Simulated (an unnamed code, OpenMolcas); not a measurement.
How long does r²SCAN take for AlClF2?

AlClF2 has 4 atoms, and is taken here with a charge of −1 and with spin multiplicity 2. A run at the r²SCAN/aug-cc-pVDZ level (100 basis functions) took 23 s in the unnamed code, on 1 thread of an Arm Neoverse V1.

Neighbour distances: Al–Cl 2.06 Å, Al–F 1.63 Å. Single point, computed with the unnamed code. Settings: aug-cc-pVDZ (100 functions); unrestricted. r²SCAN took 23 s on 1 thread of an Arm Neoverse V1. Result: energy −902.43271 hartree.

Another geometry was used too. Neighbour distances: Al–Cl 2.01 Å, Al–F 1.64 Å. Single point, run with OpenMolcas 26.06. Settings: cc-pVQZ (228 functions); unrestricted; RICD fitting; HF. Result: energy −900.62717 hartree.

The highest filled level lies above zero in at least one run, where the extra charge is then held only by the finite basis.

The r²SCAN/aug-cc-pVDZ run was launched with:
    dft run job.yaml --threads 1 --pin off --max-ram 3480MiB --events-out events.jsonl --progress --plain --runs-dir runs

Each time is the wall time of a single run on a shared host, where other jobs can slow it. The unnamed code was a development build of December 2026, and later builds may differ in speed. Unless noted, its times include a search for a lower state from other starts. Results belong to these settings; their convergence is not shown here.
